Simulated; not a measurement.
The cost of calculations on LiAlSe2

The system is a crystal of composition LiAlSe2. A run at the HSE06 level (4 atoms, 4×4×2 k mesh) took 12 s, on 4 threads of an Intel Xeon Platinum 8259CL (Cascade Lake). Every run below took under a minute.

Cell: 4 atoms, space group P4/mmm, edges of 3.768, 3.768 and 5.073 Å, angles of 90°, 18.00 Å³ per atom. Single points with forces and stress, computed with an electronic-structure code. Settings: no spin polarisation. Each one ran with 4 threads of an Intel Xeon Platinum 8259CL (Cascade Lake).

Method  Basis        k mesh  Gap (eV)  Pressure (GPa)  Wall time
r²SCAN  PAW, 500 eV  6×6×4   none      0.0             2.4 s
HSE06   PAW, 420 eV  4×4×2   none      −0.1            12 s

No ratio is drawn from the two times, since the runs differ in settings.

The HSE06 run was launched with:
    dft run input.yaml --threads 4 --pin off --max-ram 3686MiB --backend cpu --events-out ev --progress --plain --runs-dir out

Each time is the wall time of a single run on a shared host, where other jobs can slow it. The program was a development build of December 2026, and later builds may differ in speed. The 4×4×2 mesh is coarse, and a denser one would cost more. Results belong to these settings; their convergence is not shown here.
